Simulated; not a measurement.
# Cu7C2: results and run times by method

The system is a slab of composition Cu7C2. A run at the r²SCAN level (9 atoms, 24×24×1 k mesh) needed 15 s, on 8 threads of an Intel Xeon Platinum 8488C (Sapphire Rapids). Every run below took under a minute.

Cell: 9 atoms, edges of 2.556, 2.556 and 29.623 Å, angles of 90°, 90° and 120°. Single points, run with an electronic-structure code. Settings: a 24×24×1 k mesh; no spin polarisation. Each one ran with 8 threads of an Intel Xeon Platinum 8488C (Sapphire Rapids).
- LDA (plane waves to 420 eV with PAW): 7.6 s; no gap
- r²SCAN (plane waves to 500 eV with PAW): 15 s; no gap

No ratio is drawn from the two times, since the runs differ in settings.

The r²SCAN run was launched with `dft run input.yaml --threads 8 --pin off --max-ram 23552MiB --backend cpu --events-out ev --progress --plain --runs-dir out`.

Each time is the wall time of a single run on a host shared with other jobs, which makes it rough. The times of the program are those of a development build of December 2026. Results belong to these settings; their convergence is not shown here.
